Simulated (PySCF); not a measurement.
# How long does TPSS take for C3H9Eu?

C3H9Eu has 13 atoms, and is taken here with a charge of −1 and with spin multiplicity 1. A run at the TPSS level (118 basis functions) took 14 s in PySCF, on 2 threads of an Arm Neoverse V1, building on an earlier run. Every run below took under a minute.

Neighbour distances: Eu–C 2.71 Å, C–H 1.11 Å. Single points with forces, run with PySCF 2.14.0. Settings: Eu lcecp-0-SVP with ECP53, C def2-SVP, H def2-SVP (118 functions); density fitting; 7 f electrons in the core, outside the multiplicity; started from an earlier run. Each one ran with 2 threads of an Arm Neoverse V1.
- PBE: 8.3 s; energy −148.79711 hartree, HOMO–LUMO gap 1.97 eV
- TPSS: 14 s; energy −149.01239 hartree, HOMO–LUMO gap 2.21 eV

No cost ratio is given, because of a start from an earlier run. The highest filled level lies above zero in at least one run, where the extra charge is then held only by the finite basis.

The TPSS run was launched with `OMP_NUM_THREADS=2 python run.py`.

Each time is the wall time of a single run on a shared host, where other jobs can slow it. The results hold for the settings shown, and need not be converged.
